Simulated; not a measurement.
# CH2BrLiSi at 2 levels of theory: results, times and hardware

CH2BrLiSi has 6 atoms, and is taken here as neutral and with spin multiplicity 1. A run at the r²SCAN-D4/def2-SVP level (83 basis functions) finished in 7.3 s, on 1 thread of an Intel Xeon at 2.5 GHz (Skylake/Cascade Lake). Every run below took under ten seconds.

Neighbour distances include: Li–Br 2.26 Å, Si–C 1.77 Å, Li–Si 2.64 Å, Li–C 2.23 Å. Single points, run with an electronic-structure code. Each run used 1 thread of an Intel Xeon at 2.5 GHz (Skylake/Cascade Lake).

| Method | Basis | Energy (hartree) | Wall time | Notes |
| --- | --- | --- | --- | --- |
| r²SCAN-D4 | def2-SVP (83 functions) | −2909.97340 | 7.3 s | no search from other starts |
| HF | STO-3G (39 functions) | −2876.20609 | 2.5 s |  |

No ratio is drawn from the two times, since the runs differ in settings. A busy host probably lengthened the runs of r²SCAN-D4/def2-SVP and HF/STO-3G.

The r²SCAN-D4/def2-SVP run was launched with `dft run input.yaml --threads 1 --pin off --max-ram 2610MiB --events-out events.jsonl --progress --plain --runs-dir runs`.

Times are wall-clock times, each measured once on a shared host, where other jobs can slow it. The times of the program are those of a development build of December 2026. Unless noted, its times include a search for a lower state from other starts. The results hold for the settings shown, and need not be converged.
